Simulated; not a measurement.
# CH4CaGe at 2 levels of theory: results, times and hardware

CH4CaGe (SMILES [CH3][Ca][GeH]) has 7 atoms, and is taken here as neutral and with spin multiplicity 3, which need not be its ground state. A run at the r²SCAN-D4/def2-SVP level (90 basis functions) took 4.2 s, on 1 thread of an Intel Xeon 6975P-C (Granite Rapids). Every run below took under ten seconds.

Neighbour distances: Ca–Ge 2.68 Å, Ca–C 2.37 Å, Ge–H 1.69 Å, C–H 1.09 Å. Single points, computed with an electronic-structure code. Settings: unrestricted. Hardware for each run: 1 thread of an Intel Xeon 6975P-C (Granite Rapids).

| Method | Basis | Energy (hartree) | Wall time | Notes |
| --- | --- | --- | --- | --- |
| r²SCAN-D4 | def2-SVP (90 functions) | −2794.59112 | 4.2 s | no search from other starts |
| HF | STO-3G (40 functions) | −2761.30455 | 1.0 s |  |

No cost ratio is given, since the runs differ in settings.

The r²SCAN-D4/def2-SVP run was launched with `dft run input.yaml --threads 1 --pin off --max-ram 2610MiB --events-out events.jsonl --progress --plain --runs-dir runs`.

Times are wall-clock times, each measured once on a host shared with other jobs, which makes it rough. The program was a development build of December 2026, and later builds may differ in speed. Unless noted, its times include a search for a lower state from other starts. The results hold for the settings shown, and need not be converged.
